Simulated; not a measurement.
# What PBE and CCSD(T) cost for Mg2N2H6

Mg2N2H6 has 10 atoms, and is taken here as neutral and with spin multiplicity 1. A run at the CCSD(T)/def2-TZVPP level (210 basis functions) took 99 s, on 4 threads of an Arm Neoverse V2, building on an earlier run. Every run below took under five minutes.

Neighbour distances: Mg–Mg 2.99 Å, Mg–N 2.09 Å, Mg–H 1.72 Å, N–H 1.02 Å. Single points, run with an electronic-structure code. Settings: no search from other starts. Hardware for each run: 4 threads of an Arm Neoverse V2.

| Method | Basis | Energy (hartree) | Correlation energy (hartree) | HOMO–LUMO gap (eV) | Wall time | Notes |
| --- | --- | --- | --- | --- | --- | --- |
| LDA | def2-TZVP (162 functions) | −510.55805 | – | 4.09 | 0.70 s | started from an earlier run |
| PBE-D4 | def2-TZVP (162 functions) | −513.01162 | – | 4.13 | 1.1 s | started from an earlier run |
| B97M-V | def2-TZVP (162 functions) | −513.30695 | – | 4.51 | 4.2 s | started from an earlier run |
| r²SCAN-D4 | def2-TZVP (162 functions) | −513.28686 | – | 4.86 | 2.2 s | started from an earlier run |
| HF | 6-31G (56 functions) | −511.62892 | – | 11.07 | 0.20 s |  |
| BHLYP-D4 | def2-TZVP (162 functions) | −513.34461 | – | 7.70 | 1.6 s | started from an earlier run |
| HSE06-D4 | def2-TZVP (162 functions) | −513.04143 | – | 5.27 | 1.6 s | started from an earlier run |
| PBE0-D4 | def2-TZVP (162 functions) | −513.05936 | – | 6.02 | 1.6 s | started from an earlier run |
| PBE-QIDH | def2-TZVP (162 functions) | −512.96816 | – | – | 2.3 s | 4 frozen orbitals; started from an earlier run |
| MP2 | def2-TZVP (162 functions) | −512.58806 | −0.84893 | – | 2.0 s | 4 frozen orbitals; started from an earlier run |
| RPA@PBE | def2-TZVP (162 functions) | −513.05527 | −1.35242 | – | 2.4 s | 4 frozen orbitals; started from an earlier run |
| CCSD(T) | def2-TZVPP (210 functions) | −512.67639 | −0.93349 | – | 99 s | 4 frozen orbitals; started from an earlier run |

No ratio to PBE-D4/def2-TZVP is drawn for the higher levels, because of different settings or a start from an earlier run.

The CCSD(T)/def2-TZVPP run was launched with `dft run in.yaml --threads 4 --pin off --events-out ev --progress --plain --max-ram 3916MiB`.

Times are wall-clock times, each measured once on a shared host, where other jobs can slow it. The times of the program are those of a development build of December 2026. The results hold for the settings shown, and need not be converged.
